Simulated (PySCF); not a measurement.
# C5H6N2S: results and run times by method

C5H6N2S (SMILES C=CCc1cnsn1) has 14 atoms, and is taken here as neutral and with spin multiplicity 1. An NMR calculation at the PBE0/pcSseg-1 level (173 basis functions) took 33 s in PySCF, on 1 thread of an Intel Xeon Platinum 8259CL (Cascade Lake). Every run below took under a minute.

Neighbour distances: N–S 1.62 Å, C–N 1.31 to 1.32 Å, C–C 1.32 to 1.50 Å, C–H 1.07 to 1.09 Å. NMR calculations, run with PySCF 2.14.0 (with in-house routines). Settings: density fitting. Each one ran with 1 thread of an Intel Xeon Platinum 8259CL (Cascade Lake).
- PW91 (IGLO-II, 225 functions): 57 s; mean C shielding 59.9 ppm, mean H shielding 26.51 ppm, HOMO–LUMO gap 4.21 eV
- B97-2 (Sadlej pVTZ, 254 functions): 58 s; mean C shielding 72.8 ppm, mean H shielding 26.43 ppm, HOMO–LUMO gap 5.78 eV
- PBE0 (pcSseg-1, 173 functions; also field gradients): 33 s; mean C shielding 61.0 ppm, mean H shielding 26.11 ppm, HOMO–LUMO gap 6.19 eV

No ratio to PW91/IGLO-II is drawn for B97-2 or PBE0/pcSseg-1, since the runs differ in settings.

Times are wall-clock times, each measured once on a shared host, where other jobs can slow it. The results hold for the settings shown, and need not be converged.
